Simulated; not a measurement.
# LaCu2 at 2 levels of theory: results, times and hardware

The system is a crystal of composition LaCu2. A run at the r²SCAN level (6 atoms, 8×8×8 k mesh) needed 28 s, on 1 thread of an Arm Neoverse V2. Every run below took under five minutes.

Starting cell: 6 atoms, space group Fd-3m, edges of 5.451 Å, angles of 60°, 19.09 Å³ per atom. Relaxation of cell and atoms, computed with an electronic-structure code. Further output: fields on a grid. Settings: plane waves to 420 eV with PAW; an 8×8×8 k mesh; no spin polarisation. PBE took 62 s on 1 thread of an Arm Neoverse V2. Result: relaxed volume 18.80 Å³/atom, no gap.

Another cell: 6 atoms, space group Fd-3m, edges of 5.424 Å, angles of 60°, 18.80 Å³ per atom. Single point with forces and stress, computed with an electronic-structure code. Settings: plane waves to 500 eV with PAW; an 8×8×8 k mesh; no spin polarisation. r²SCAN took 28 s on 1 thread of an Arm Neoverse V2. Result: no gap, pressure −1.8 GPa.

The r²SCAN run was launched with `dft run input.yaml --threads 1 --pin off --max-ram 2560MiB --backend cpu --events-out ev --progress --plain --runs-dir out`.

Each time is the wall time of a single run on a shared host, where other jobs can slow it. The program was a development build of December 2026, and later builds may differ in speed. Results belong to these settings; their convergence is not shown here.
